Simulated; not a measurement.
# The cost of calculations on Mn2Cu

Mn2Cu has 3 atoms, and is taken here with a charge of −1 and with spin multiplicity 7, which need not be its ground state. A run at the RPA@PBE/def2-TZVPD level (144 basis functions) finished in 7.0 s, on 4 threads of an Arm Neoverse V2, building on an earlier run.

Neighbour distances: Mn–Cu 2.47 Å, Mn–Mn 2.37 Å. Single points, computed with an electronic-structure code. Settings: def2-TZVPD (144 functions); unrestricted; no search from other starts; started from an earlier run. Hardware for each run: 4 threads of an Arm Neoverse V2.

| Method | Energy (hartree) | Correlation energy (hartree) | Wall time | Notes |
| --- | --- | --- | --- | --- |
| BLYP-D4 | −3942.72108 | – | 10 s |  |
| PBE-D4 | −3941.80554 | – | 6.5 s |  |
| r²SCAN-D4 | −3942.44477 | – | 26 s |  |
| HF | −3938.52140 | – | 5.5 s |  |
| CAM-B3LYP-D4 | −3942.68781 | – | 13 s |  |
| PBE0-D4 | −3941.80534 | – | 16 s |  |
| ωB97M-V | −3942.23477 | – | 34 s |  |
| MP2 | −3939.66514 | −1.14374 | 6.0 s | 19 frozen orbitals |
| RPA@PBE | −3940.07610 | −1.94128 | 7.0 s | 19 frozen orbitals |

No ratio to PBE-D4 is drawn for the higher levels, because of a start from an earlier run. The highest filled level lies above zero in at least one run, where the extra charge is then held only by the finite basis. ⟨S²⟩ of the unrestricted determinant reaches 15.90, against 12.00 for a pure spin state.

The RPA@PBE run was launched with `dft run in.yaml --threads 4 --pin off --events-out ev --progress --plain --max-ram 3916MiB`.

Each time is the wall time of a single run on a host shared with other jobs, which makes it rough. The times of the program are those of a development build of December 2026. The results hold for the settings shown, and need not be converged.
